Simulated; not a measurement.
# How long does CCSD(T) take for C5H9BO2?

C5H9BO2 (SMILES [BH2-]1[O+]=CC2OCCC12) has 17 atoms, and is taken here as neutral and with spin multiplicity 1. A run at the CCSD(T)/def2-SVP level (157 basis functions) took 32 s, on 2 threads of an Intel Xeon 6975P-C (Granite Rapids). Every run below took under a minute.

Neighbour distances include: C–O 1.23 to 1.43 Å, B–O 1.67 Å, C–C 1.51 to 1.55 Å, B–C 1.63 Å. Single points, run with an electronic-structure code. Each run used 2 threads of an Intel Xeon 6975P-C (Granite Rapids).

| Method | Basis | Energy (hartree) | Correlation energy (hartree) | Wall time | Notes |
| --- | --- | --- | --- | --- | --- |
| MP2 | def2-TZVPP (374 functions) | −370.49516 | −1.39839 | 15 s | 8 frozen orbitals |
| CCSD(T) | def2-SVP (157 functions) | −369.91564 | −1.23914 | 32 s | 8 frozen orbitals |

No cost ratio is given, since the runs differ in settings.

Another geometry was used too. Neighbour distances include: C–O 1.23 to 1.42 Å, B–O 1.55 Å, C–C 1.50 to 1.54 Å, B–C 1.65 Å. Single point, run with an electronic-structure code. Settings: def2-SVP (157 functions); no search from other starts. r²SCAN-D4 took 2.2 s on 2 threads of an Intel Xeon 6975P-C (Granite Rapids). Result: energy −370.72717 hartree, HOMO–LUMO gap 3.02 eV.

The CCSD(T)/def2-SVP run was launched with `dft run input.yaml --threads 2 --pin off --max-ram 5220MiB --events-out events.jsonl --progress --plain --runs-dir runs`.

Times are wall-clock times, each measured once on a host shared with other jobs, which makes it rough. The times of the program are those of a development build of December 2026. Unless noted, its times include a search for a lower state from other starts. The results hold for the settings shown, and need not be converged.
